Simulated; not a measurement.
# Timings for CH7NO2Zr: PBE, CCSD(T) and more

CH7NO2Zr has 12 atoms, and is taken here with a charge of +1 and with spin multiplicity 2. A run at the CCSD(T)/def2-TZVPP level (278 basis functions) took 26 s, on one NVIDIA H100 GPU and 2 threads of an AMD EPYC 7R13 (Zen 3).

Neighbour distances include: Zr–O 1.93 Å, Zr–N 2.04 Å, Zr–C 2.24 Å, O–H 0.95 Å. Single points, computed with an electronic-structure code. Settings: unrestricted; core potential. Each one ran with one NVIDIA H100 GPU and 2 threads of an AMD EPYC 7R13 (Zen 3).

| Method | Basis | Energy (hartree) | Correlation energy (hartree) | Wall time | Notes |
| --- | --- | --- | --- | --- | --- |
| PBE-D4 | def2-TZVPP (278 functions) | −294.29065 | – | 5.5 s |  |
| r²SCAN-D4 | def2-TZVPP (278 functions) | −294.44875 | – | 8.5 s |  |
| B3LYP-D4 | def2-TZVPP (278 functions) | −294.58220 | – | 6.0 s |  |
| PBE0-D4 | def2-TZVPP (278 functions) | −294.25681 | – | 5.5 s |  |
| ωB97M-V | def2-TZVPP (278 functions) | −294.35020 | – | 15 s |  |
| B2PLYP | def2-TZVPP (278 functions) | −294.27556 | – | 17 s | 4 frozen orbitals |
| MP2 | def2-QZVPP (519 functions) | −293.96221 | −1.29814 | 9.0 s | 4 frozen orbitals |
| CCSD(T) | def2-TZVPP (278 functions) | −293.91337 | −1.26502 | 26 s | 4 frozen orbitals |

No ratio to PBE-D4/def2-TZVPP is drawn for the higher levels, because of different settings or searches for a lower state. The T1 diagnostic reaches 0.053, so coupled cluster is less dependable here than usual.

The CCSD(T)/def2-TZVPP run was launched with `dft run in.yaml --threads 2 --pin off --events-out ev --progress --plain --max-ram 22528MiB --backend cuda --devices 0, --max-vram 18GiB`.

Each time is the wall time of a single run on a shared host, where other jobs can slow it. Other jobs may have used the GPU too. The program was a development build of December 2026, and later builds may differ in speed. Unless noted, its times include a search for a lower state from other starts. Results belong to these settings; their convergence is not shown here.
